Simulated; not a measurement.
The cost of calculations on Au3S

Au3S has 4 atoms, and is taken here with a charge of +1 and with spin multiplicity 5, which need not be its ground state. A run at the RPA@PBE/def2-TZVP level (157 basis functions) took 6.0 s, on 4 threads of an Arm Neoverse V2, building on an earlier run. Every run below took under a minute.

Neighbour distances: Au–Au 2.58 Å, Au–S 2.47 Å. Single points, computed with an electronic-structure code. Settings: def2-TZVP (157 functions); unrestricted; no search from other starts; core potential; started from an earlier run. Each one ran with 4 threads of an Arm Neoverse V2.

Method     Energy (hartree)  Correlation energy (hartree)  Wall time  Notes
BLYP-D4    −805.07646        –                             3.5 s
PBE-D4     −805.06641        –                             2.9 s
r²SCAN-D4  −805.25179        –                             7.5 s
LC-ωPBE    −804.98402        –                             9.5 s
PBE0-D4    −804.93725        –                             5.5 s
ωB97X-V    −804.88814        –                             33 s
B2PLYP     −804.36910        –                             7.5 s      5 frozen orbitals
RPA@PBE    −803.39971        −1.89409                      6.0 s      5 frozen orbitals

No ratio to PBE-D4 is drawn for the higher levels, because of a start from an earlier run.

The RPA@PBE run was launched with:
    dft run in.yaml --threads 4 --pin off --events-out ev --progress --plain --max-ram 3916MiB

Each time is the wall time of a single run on a host shared with other jobs, which makes it rough. The program was a development build of December 2026, and later builds may differ in speed. Results belong to these settings; their convergence is not shown here.
